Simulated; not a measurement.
# How long does MP2 take for Al2B6?

Al2B6 has 8 atoms, and is taken here as neutral and with spin multiplicity 3, which need not be its ground state. A run at the MP2/def2-TZVP level (260 basis functions) needed 4.0 s, on 4 threads of an AMD EPYC 9R45 (Zen 5), building on an earlier run. Every run below took under a minute.

Neighbour distances: Al–B 2.10 to 2.32 Å, B–B 1.55 to 1.98 Å. Single points, run with an electronic-structure code. Settings: unrestricted; no search from other starts. Each run used 4 threads of an AMD EPYC 9R45 (Zen 5).

| Method | Basis | Energy (hartree) | Correlation energy (hartree) | Wall time | Notes |
| --- | --- | --- | --- | --- | --- |
| LDA | def2-TZVP (260 functions) | −630.09000 | – | 1.1 s | started from an earlier run |
| PBE-D4 | def2-TZVP (260 functions) | −633.31819 | – | 2.2 s | started from an earlier run |
| r²SCAN-D4 | def2-TZVP (260 functions) | −633.65913 | – | 11 s | started from an earlier run |
| HF | 6-31G (80 functions) | −631.48126 | – | 0.50 s |  |
| B3LYP-D4 | 6-31G (80 functions) | −633.65003 | – | 0.95 s |  |
| PBE0-D4 | def2-TZVP (260 functions) | −633.37359 | – | 7.5 s | started from an earlier run |
| PBE-QIDH | def2-TZVP (260 functions) | −633.14162 | – | 18 s | 16 frozen orbitals; started from an earlier run |
| MP2 | def2-TZVP (260 functions) | −632.39939 | −0.71453 | 4.0 s | 16 frozen orbitals; started from an earlier run |

No ratio to PBE-D4/def2-TZVP is drawn for the higher levels, because of different settings or a start from an earlier run. ⟨S²⟩ of the unrestricted determinant reaches 3.00, against 2.00 for a pure spin state.

The MP2/def2-TZVP run was launched with `dft run in.yaml --threads 4 --pin off --events-out ev --progress --plain --max-ram 4787MiB`.

Times are wall-clock times, each measured once on a shared host, where other jobs can slow it. The times of the program are those of a development build of December 2026. The results hold for the settings shown, and need not be converged.
